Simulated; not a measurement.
# Timings for Si48C46: PBE, HSE06 and more

The system is a supercell of composition Si48C46 with a charge of +1 per cell. A run at the HSE06 level (94 atoms, 1×1×1 shifted k mesh) finished in 3.6 min, on 8 threads of an Intel Xeon 6975P-C (Granite Rapids), building on an earlier run. Every run below took under five minutes.

Cell: 94 atoms, edges of 10.718, 10.718 and 10.129 Å, angles of 90°, 90° and 120°, 10.72 Å³ per atom. Single points with forces, computed with an electronic-structure code. Settings: spin-polarised; total moment held. Hardware for each run: 8 threads of an Intel Xeon 6975P-C (Granite Rapids).
- PBE (plane waves to 420 eV with PAW (an earlier set); 2×2×2 shifted mesh; started from an earlier run; also populations, field gradients and analysis of states): 49 s; gap 0.46 eV, largest force 0.138 eV/Å, net moment 1.00 μB
- r²SCAN (plane waves to 500 eV with PAW (an earlier set); 1×1×1 shifted mesh): 31 s; gap 0.89 eV, largest force 0.217 eV/Å, net moment 1.00 μB
- HSE06 (plane waves to 420 eV with PAW (an earlier set); 1×1×1 shifted mesh; started from an earlier run; also populations, field gradients and analysis of states): 3.6 min; largest force 0.262 eV/Å

No ratio to PBE is drawn for r²SCAN or HSE06, since the runs differ in settings. At one k point in this cell, the results of HSE06 may be off.

The HSE06 run was launched with `dft run input.yaml --threads 8 --pin off --max-ram 19783MiB --backend cpu --events-out ev --progress --plain --runs-dir out`.

Times are wall-clock times, each measured once on a host shared with other jobs, which makes it rough. The program was a development build of December 2026, and later builds may differ in speed. With spin, its times can include a search for a lower state. Gaps lie between the cell's highest filled and lowest empty level on the k mesh. The results hold for the settings shown, and need not be converged.
